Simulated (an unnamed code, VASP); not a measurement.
# The cost of calculations on LiHF2

The system is a crystal of composition LiHF2. A relaxation of cell and atoms at the r²SCAN+rVV10 level (8 atoms, 6×6×6 k mesh) took 76 min in VASP, with 1 MPI rank on an Intel Xeon.

Starting cell: 8 atoms, space group I4_1/amd, edges of 4.574 Å, angles of 113.9°, 113.9° and 100.9°, 9.06 Å³ per atom. Relaxation of cell and atoms, computed with VASP 6.6.1. Settings: plane waves to 830 eV with PAW (F, H, Li_sv); a 6×6×6 k mesh; no spin polarisation. r²SCAN+rVV10 took 76 min with 1 MPI rank on an Intel Xeon. Result: relaxed volume 8.30 Å³/atom, gap 8.08 eV.

The time of r²SCAN+rVV10 includes a first relaxation with PBE, which took 12 min.

Starting cell: 8 atoms, space group I4_1/amd, edges of 4.978 Å, angles of 132.8°, 132.8° and 68.9°, 8.14 Å³ per atom. Relaxation of cell and atoms, computed with the unnamed code. Settings: plane waves to 420 eV with PAW; an 8×8×8 k mesh; no spin polarisation; PBEsol. Result: relaxed volume 9.06 Å³/atom, gap 6.92 eV.

Each step of the r²SCAN+rVV10 run was launched with `mpirun -np 1 vasp_std > vasp.out`.

Each time is the wall time of a single run on a host shared with other jobs, which makes it rough. The unnamed code was a development build of December 2026. Gaps are read on the k mesh, which can miss the band edges. The results hold for the settings shown, and need not be converged.
